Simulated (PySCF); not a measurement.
# C5H14GaN at 2 levels of theory: results, times and hardware

C5H14GaN (SMILES CCC=[C](C)[GaH2-][NH3+]) has 21 atoms, and is taken here as neutral and with spin multiplicity 1. An NMR calculation at the B3LYP/pcSseg-1 level (213 basis functions) finished in 94 s in PySCF, on 1 thread of an AMD EPYC.

Neighbour distances include: Ga–N 2.16 Å, Ga–C 1.98 Å, C–C 1.35 to 1.52 Å, Ga–H 1.58 to 1.59 Å. NMR calculations, run with PySCF 2.14.0 (with in-house routines). Settings: pcSseg-1 (213 functions); density fitting. Each one ran with 1 thread of an AMD EPYC.
- B3LYP: 94 s; mean C shielding 103.8 ppm, mean H shielding 29.10 ppm, HOMO–LUMO gap 5.91 eV
- PBE0 (continuum solvent, chloroform): 89 s; mean C shielding 110.3 ppm, mean H shielding 28.95 ppm, HOMO–LUMO gap 6.73 eV

No cost ratio is given, since the runs differ in settings.

Times are wall-clock times, each measured once on a host shared with other jobs, which makes it rough. The results hold for the settings shown, and need not be converged.
